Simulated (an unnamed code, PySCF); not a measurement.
# The cost of calculations on CH3FMoO3

CH3FMoO3 (SMILES C[O][Mo](=[O])(=[O])[F]) has 9 atoms, and is taken here as neutral and with spin multiplicity 1. A run at the CCSD(T)/def2-TZVPP level (253 basis functions) needed 8.4 min in the unnamed code, on 4 threads of an Arm Neoverse V1.

Neighbour distances: Mo–F 1.85 Å, Mo–O 1.67 to 1.84 Å, C–O 1.41 Å, C–H 1.09 Å. Single points, computed with the unnamed code. Settings: core potential. Each one ran with 4 threads of an Arm Neoverse V1.

| Method | Basis | Energy (hartree) | Correlation energy (hartree) | HOMO–LUMO gap (eV) | Dipole (D) | Wall time | Notes |
| --- | --- | --- | --- | --- | --- | --- | --- |
| BLYP-D4 | def2-TZVPP (253 functions) | −433.95799 | – | 4.53 | – | 2.8 s |  |
| revPBE-D4 | def2-TZVPP (253 functions) | −433.97119 | – | 4.58 | – | 2.6 s |  |
| B97M-V | def2-TZVPP (253 functions) | −433.89126 | – | 5.07 | – | 12 s |  |
| r²SCAN-D4 | def2-TZVPP (253 functions) | −433.86963 | – | 4.96 | 3.72 | 6.5 s | also forces |
| HSE06-D4 | def2-TZVPP (253 functions) | −433.56870 | – | 6.13 | – | 4.1 s |  |
| PBE0-D4 | def2-TZVPP (253 functions) | −433.58517 | – | 6.91 | – | 3.7 s |  |
| r²SCANh-D4 | def2-TZVPP (253 functions) | −433.81047 | – | 5.85 | – | 6.5 s |  |
| B2PLYP | def2-TZVPP (253 functions) | −433.68432 | – | – | – | 8.0 s | 5 frozen orbitals |
| MP2 | def2-QZVPP (456 functions) | −433.34040 | −1.89595 | – | – | 24 s | 5 frozen orbitals |
| RPA@PBE | def2-TZVPP (253 functions) | −433.82579 | −2.51080 | – | – | 9.0 s | 5 frozen orbitals |
| CCSD(T) | def2-TZVPP (253 functions) | −433.19166 | −1.76950 | – | – | 8.4 min | 5 frozen orbitals |

At the same numerical settings on the same kind of machine, B2PLYP/def2-TZVPP took about 2.9 times as long as BLYP-D4/def2-TZVPP, RPA@PBE/def2-TZVPP about 3.3 times and CCSD(T)/def2-TZVPP about 180 times. No ratio to BLYP-D4/def2-TZVPP is drawn for r²SCAN-D4/def2-TZVPP or MP2/def2-QZVPP, since the runs differ in settings.

Neighbour distances: Mo–F 1.85 Å, Mo–O 1.67 to 1.84 Å, C–O 1.41 Å, C–H 1.09 Å. Single points, computed with PySCF 2.14.0. Each run used 1 thread of an Intel Xeon at 2.5 GHz (Skylake/Cascade Lake).

| Method | Basis | Energy (hartree) | HOMO–LUMO gap (eV) | Dipole (D) | Notes |
| --- | --- | --- | --- | --- | --- |
| BLYP | def2-SVP (116 functions) | −433.46500 | 4.50 | 3.67 | core potential; also forces |
| HF | def2-SVP (116 functions) | −430.92729 | 14.26 | 4.00 | core potential; also forces |
| PBE0 | def2-SVP (116 functions) | −433.10902 | 6.86 | 3.78 | core potential; also forces |
| B2PLYP | STO-3G (55 functions) | −4297.58660 | – | – | 19 frozen orbitals |

The CCSD(T)/def2-TZVPP run was launched with `dft run in.yaml --threads 4 --pin off --events-out ev --progress --plain --max-ram 10444MiB`.

Times are wall-clock times, each measured once on a host shared with other jobs, which makes it rough. The times of the unnamed code are those of a development build of December 2026. Unless noted, its times include a search for a lower state from other starts. The results hold for the settings shown, and need not be converged.
